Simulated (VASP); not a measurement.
# How long does r²SCAN take for In3As?

The system is a crystal of composition In3As. A relaxation of cell and atoms at the r²SCAN level (4 atoms, 10×10×10 k mesh) finished in 27 min in VASP, with 1 MPI rank on an Intel Xeon.

Starting cell: 4 atoms, space group Fm-3m, edges of 5.363 Å, angles of 60°, 27.27 Å³ per atom. Relaxations of cell and atoms, computed with VASP 6.6.1. Settings: a 10×10×10 k mesh; no spin polarisation. Each run used 1 MPI rank on an Intel Xeon.
- PBE (plane waves to 500 eV with PAW (As, In_d)): 3.6 min; relaxed volume 25.90 Å³/atom, no gap
- r²SCAN (plane waves to 550 eV with PAW (As, In_d)): 27 min; relaxed volume 25.13 Å³/atom, no gap

No ratio is drawn from the two times, since the runs differ in settings. The time of r²SCAN includes a first relaxation with PBE, which took 3.6 min.

Each step of the r²SCAN run was launched with `mpirun -np 1 vasp_std > vasp.out`.

Each time is the wall time of a single run on a host shared with other jobs, which makes it rough. The results hold for the settings shown, and need not be converged.
